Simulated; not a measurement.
# Timings for MnSi17N24: PBEsol and HSE06

The system is a supercell of composition MnSi17N24 with a charge of +2 per cell. A run at the HSE06 level (42 atoms, 1×1×1 shifted k mesh) took 2.8 min, on 7 threads of an Arm Neoverse V2. Every run below took under five minutes.

Starting cell: 42 atoms, edges of 7.625, 7.625 and 8.731 Å, angles of 90°, 90° and 120°, 10.47 Å³ per atom. Relaxation of the atoms, computed with an electronic-structure code. Further output: populations. Settings: plane waves to 420 eV with PAW; a 1×1×1 shifted k mesh; spin-polarised; symmetry off. PBEsol took 34 s on 7 threads of an Arm Neoverse V2. Result: gap 0.50 eV, net moment 1.00 μB.

Cell: 42 atoms, edges of 7.625, 7.625 and 8.731 Å, angles of 90°, 90° and 120°, 10.47 Å³ per atom. Its atoms' positions may differ from those above. Single point with forces, populations and analysis of states, run with an electronic-structure code. Settings: plane waves to 420 eV with PAW; a 1×1×1 shifted k mesh; spin-polarised; symmetry off. HSE06 took 2.8 min on 7 threads of an Arm Neoverse V2. Result: gap 0.83 eV, largest force 0.427 eV/Å, net moment 1.00 μB.

The HSE06 run was launched with `dft run in.yaml --threads 7 --pin off --max-ram 13300MiB --runs-dir r --events-out ev --progress --plain`.

Each time is the wall time of a single run on a shared host, where other jobs can slow it. The times of the program are those of a development build of December 2026. With spin, its times can include a search for a lower state. Gaps lie between the cell's highest filled and lowest empty level on the k mesh. The 1×1×1 mesh is coarse, and a denser one would cost more. Results belong to these settings; their convergence is not shown here.
